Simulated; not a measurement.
# What PBE and CCSD(T) cost for Hf2P2

Hf2P2 has 4 atoms, and is taken here as neutral and with spin multiplicity 1. A run at the CCSD(T)/def2-TZVPP level (196 basis functions) needed 45 s, on 4 threads of an Arm Neoverse N1, building on an earlier run. Every run below took under a minute.

Neighbour distances: Hf–Hf 2.72 Å, Hf–P 2.42 Å. Single points, computed with an electronic-structure code. Settings: no search from other starts; core potential; started from an earlier run. Hardware for each run: 4 threads of an Arm Neoverse N1.

| Method | Basis | Energy (hartree) | Correlation energy (hartree) | HOMO–LUMO gap (eV) | Wall time | Notes |
| --- | --- | --- | --- | --- | --- | --- |
| PBE-D4 | def2-TZVP (154 functions) | −778.48252 | – | 0.63 | 2.9 s |  |
| B97M-V | def2-TZVP (154 functions) | −778.56776 | – | 0.88 | 14 s |  |
| r²SCAN-D4 | def2-TZVP (154 functions) | −778.71685 | – | 0.88 | 8.0 s |  |
| PBE0-D4 | def2-TZVP (154 functions) | −778.44446 | – | 2.12 | 4.3 s |  |
| r²SCAN0-D4 | def2-TZVP (154 functions) | −778.60540 | – | 2.28 | 9.0 s |  |
| r²SCANh-D4 | def2-TZVP (154 functions) | −778.67172 | – | 1.44 | 8.5 s |  |
| PBE-QIDH | def2-TZVP (154 functions) | −778.08578 | – | – | 18 s | 10 frozen orbitals; also forces |
| MP2 | def2-TZVP (154 functions) | −777.28849 | −0.94570 | – | 3.3 s | 10 frozen orbitals |
| RPA@PBE | def2-TZVP (154 functions) | −777.60498 | −1.33111 | – | 12 s | 10 frozen orbitals |
| CCSD(T) | def2-TZVPP (196 functions) | −777.38365 | −1.03797 | – | 45 s | 10 frozen orbitals |

No ratio to PBE-D4/def2-TZVP is drawn for the higher levels, because of different settings or a start from an earlier run.

The CCSD(T)/def2-TZVPP run was launched with `dft run in.yaml --threads 4 --pin off --events-out ev --progress --plain --max-ram 3916MiB`.

Each time is the wall time of a single run on a host shared with other jobs, which makes it rough. The program was a development build of December 2026, and later builds may differ in speed. Results belong to these settings; their convergence is not shown here.
